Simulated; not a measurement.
AlBH3I at 2 levels of theory: results, times and hardware

AlBH3I has 6 atoms, and is taken here as neutral and with spin multiplicity 1. A geometry optimisation at the PBE0-D4/def2-TZVP level (136 basis functions) finished in 19 s, on 2 threads of an Intel Xeon 6975P-C (Granite Rapids). Every run below took under a minute.

Neighbour distances at the start: B–I 2.09 Å, Al–B 2.16 Å, I–H 1.84 Å, B–H 1.22 Å. Geometry optimisation, computed with an electronic-structure code. Settings: def2-TZVP (136 functions); core potential. PBE0-D4 took 19 s on 2 threads of an Intel Xeon 6975P-C (Granite Rapids). Result: energy −566.43983 hartree, dipole 2.25 D.

Neighbour distances at the start: B–I 2.10 Å, Al–B 2.15 Å, I–H 1.70 Å, B–H 1.19 Å. Geometry optimisation, run with an electronic-structure code. Settings: def2-SVP (73 functions); core potential. PBE-D4 took 9.0 s on 2 threads of an Intel Xeon 6975P-C (Granite Rapids). Result: energy −566.27462 hartree, dipole 1.55 D.

The PBE0-D4/def2-TZVP run was launched with:
    dft run in.yaml --threads 2 --pin off --events-out ev --progress --plain --max-ram 4352MiB

Each time is the wall time of a single run on a host shared with other jobs, which makes it rough. The program was a development build of December 2026, and later builds may differ in speed. Unless noted, its times include a search for a lower state from other starts. The results hold for the settings shown, and need not be converged.
